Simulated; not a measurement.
C9H20N at 2 levels of theory: results, times and hardware

C9H20N (SMILES CCCC[N+]1(C)CCCC1) has 30 atoms, and is taken here with a charge of +1 and with spin multiplicity 3, which need not be its ground state. A run at the PBE0-D4/def2-TZVP level (430 basis functions) finished in 2.4 min, on 4 threads of an Intel Xeon at 2.6 GHz. Every run below took under five minutes.

Neighbour distances: C–N 1.49 to 1.54 Å, C–C 1.52 to 1.53 Å, C–H 1.10 to 1.11 Å. Single points, run with an electronic-structure code. Settings: def2-TZVP (430 functions); unrestricted; no search from other starts. Each run used 4 threads of an Intel Xeon at 2.6 GHz.

Method   Energy (hartree)  Wall time  Notes
PBE-D4   −408.82957        22 s       started from an earlier run
PBE0-D4  −408.86821        2.4 min

No ratio is drawn from the two times, since the runs differ in settings.

The PBE0-D4 run was launched with:
    dft run in.yaml --threads 4 --pin off --events-out ev --progress --plain --max-ram 6963MiB

Each time is the wall time of a single run on a host shared with other jobs, which makes it rough. The program was a development build of December 2026, and later builds may differ in speed. Results belong to these settings; their convergence is not shown here.
